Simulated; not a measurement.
# CaAuGa: results and run times by method

The system is a crystal of composition CaAuGa. A relaxation of cell and atoms at the r²SCAN level (12 atoms, 5×7×4 k mesh) took 82 s, on 4 threads of an Intel Xeon 6975P-C (Granite Rapids).

Starting cell: 12 atoms, space group Pnma, edges of 7.282, 4.542 and 7.733 Å, angles of 90°, 21.31 Å³ per atom. Relaxations of cell and atoms, run with an electronic-structure code. Settings: no spin polarisation.

| Method | Basis | k mesh | Relaxed volume (Å³/atom) | Gap (eV) | Wall time | Hardware |
| --- | --- | --- | --- | --- | --- | --- |
| PBEsol | PAW, 420 eV | 6×8×6 | 20.71 | none | 17 min | 1 thread, Arm Neoverse V1 |
| r²SCAN | PAW (an earlier set), 500 eV | 5×7×4 | 21.20 | none | 82 s | 4 threads, Intel Xeon 6975P-C (Granite Rapids) |

No cost ratio is given, since the runs differ in hardware and settings.

The r²SCAN run was launched with `dft run input.yaml --threads 4 --pin off --max-ram 10240MiB --backend cpu --events-out ev --progress --plain --runs-dir out`.

Each time is the wall time of a single run on a shared host, where other jobs can slow it. The program was a development build of December 2026, and later builds may differ in speed. The results hold for the settings shown, and need not be converged.
